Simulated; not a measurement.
# Timings for Al6S9: PBE, PBE0 and more

Al6S9 has 15 atoms, and is taken here as neutral and with spin multiplicity 3, which need not be its ground state. A run at the PBE0-D4/def2-SVP level (270 basis functions) finished in 71 s, on 4 threads of an Arm Neoverse V2. Every run below took under five minutes.

Neighbour distances: Al–S 2.16 to 2.64 Å, Al–Al 2.73 to 3.02 Å. Single points, computed with an electronic-structure code. Settings: def2-SVP (270 functions); unrestricted; no search from other starts. Each one ran with 4 threads of an Arm Neoverse V2.

| Method | Energy (hartree) | Wall time | Notes |
| --- | --- | --- | --- |
| PBE-D4 | −5035.22320 | 64 s | started from an earlier run |
| r²SCAN-D4 | −5037.16565 | 2.8 min | started from an earlier run |
| PBE0-D4 | −5035.63365 | 71 s |  |

No ratio to PBE-D4 is drawn for r²SCAN-D4 or PBE0-D4, because of different settings or a start from an earlier run.

The PBE0-D4 run was launched with `dft run in.yaml --threads 4 --pin off --events-out ev --progress --plain --max-ram 6963MiB`.

Each time is the wall time of a single run on a shared host, where other jobs can slow it. The times of the program are those of a development build of December 2026. Results belong to these settings; their convergence is not shown here.
